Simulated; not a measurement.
# C4H4N2 at 2 levels of theory: results, times and hardware

C4H4N2 (SMILES CC1=C=NC=N1) has 10 atoms, and is taken here as neutral and with spin multiplicity 1. A geometry optimisation at the PBE0-D4/def2-TZVP level (210 basis functions) took 41 s, on 4 threads of an AMD EPYC 7B13 (Zen 3). Every run below took under a minute.

Neighbour distances at the start: C–N 1.29 to 1.38 Å, C–C 1.36 to 1.48 Å, C–H 1.10 to 1.11 Å. Geometry optimisation, run with an electronic-structure code. Settings: def2-TZVP (210 functions). PBE0-D4 took 41 s on 4 threads of an AMD EPYC 7B13 (Zen 3). Result: energy −263.97246 hartree, dipole 2.19 D.

Neighbour distances at the start: C–N 1.22 to 1.40 Å, C–C 1.28 to 1.47 Å, C–H 1.04 to 1.16 Å. Geometry optimisation, computed with an electronic-structure code. Settings: def2-SVP (104 functions). PBE-D4 took 9.5 s on 4 threads of an AMD EPYC 7B13 (Zen 3). Result: energy −263.68437 hartree, dipole 2.05 D.

The PBE0-D4/def2-TZVP run was launched with `dft run in.yaml --threads 4 --pin off --events-out ev --progress --plain --max-ram 10444MiB`.

Each time is the wall time of a single run on a host shared with other jobs, which makes it rough. The program was a development build of December 2026, and later builds may differ in speed. Unless noted, its times include a search for a lower state from other starts. Results belong to these settings; their convergence is not shown here.
